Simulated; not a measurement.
CH4AlGeN at 4 levels of theory: results, times and hardware

CH4AlGeN (SMILES [CH2]1[AlH-]2[NH+]=[Ge]12) has 8 atoms, and is taken here as neutral and with spin multiplicity 1. A run at the CCSD(T)/def2-SVP level (98 basis functions) finished in 14 s, on 2 threads of an Intel Xeon at 2.5 GHz (Skylake/Cascade Lake).

Neighbour distances include: Al–Ge 2.77 Å, Ge–N 1.87 Å, Ge–C 2.06 Å, Al–N 1.81 Å. Single points, run with an electronic-structure code. Hardware for each run: 2 threads of an Intel Xeon at 2.5 GHz (Skylake/Cascade Lake).

Method   Basis                       Energy (hartree)  Correlation energy (hartree)  HOMO–LUMO gap (eV)  Dipole (D)  Wall time  Notes
PBE0     def2-TZVPD (207 functions)  −2414.28049       –                             4.25                0.57        17 s       also forces
MP2      def2-TZVPP (208 functions)  −2412.69046       −0.69057                      –                   –           11 s       16 frozen orbitals
CCSD(T)  def2-SVP (98 functions)     −2412.16672       −0.62776                      –                   –           14 s       16 frozen orbitals

No ratio to PBE0/def2-TZVPD is drawn for MP2/def2-TZVPP or CCSD(T)/def2-SVP, since the runs differ in settings.

Another geometry was used too. Neighbour distances include: Al–Ge 2.77 Å, Ge–N 1.85 Å, Ge–C 2.08 Å, Al–N 1.82 Å. Single point, computed with an electronic-structure code. Settings: def2-SVP (98 functions); no search from other starts. r²SCAN-D4 took 3.3 s on 2 threads of an Intel Xeon at 2.5 GHz (Skylake/Cascade Lake). Result: energy −2414.22515 hartree, HOMO–LUMO gap 2.76 eV.

The CCSD(T)/def2-SVP run was launched with:
    dft run input.yaml --threads 2 --pin off --max-ram 4350MiB --events-out events.jsonl --progress --plain --runs-dir runs

Each time is the wall time of a single run on a host shared with other jobs, which makes it rough. The program was a development build of December 2026, and later builds may differ in speed. Unless noted, its times include a search for a lower state from other starts. The results hold for the settings shown, and need not be converged.
